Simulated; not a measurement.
# C2H4AlBeF: results and run times by method

C2H4AlBeF has 9 atoms, and is taken here as neutral and with spin multiplicity 1. A run at the r²SCAN-D4/def2-SVP level (89 basis functions) took 2.3 s, on 1 thread of an Arm Neoverse V1. Every run below took under ten seconds.

Neighbour distances include: Al–C 1.97 Å, Be–Al 2.29 Å, Be–F 1.39 Å, C–C 1.22 Å. No bond of normal length joins C2H2AlBeF, H and H, which come within 0.88 Å. Single points, computed with an electronic-structure code. Each run used 1 thread of an Arm Neoverse V1.

| Method | Basis | Energy (hartree) | Wall time | Notes |
| --- | --- | --- | --- | --- |
| r²SCAN-D4 | def2-SVP (89 functions) | −435.21800 | 2.3 s | no search from other starts |
| HF | STO-3G (33 functions) | −428.54732 | 0.30 s |  |

No cost ratio is given, since the runs differ in settings.

The r²SCAN-D4/def2-SVP run was launched with `dft run input.yaml --threads 1 --pin off --max-ram 2610MiB --events-out events.jsonl --progress --plain --runs-dir runs`.

Each time is the wall time of a single run on a host shared with other jobs, which makes it rough. The program was a development build of December 2026, and later builds may differ in speed. Unless noted, its times include a search for a lower state from other starts. The results hold for the settings shown, and need not be converged.
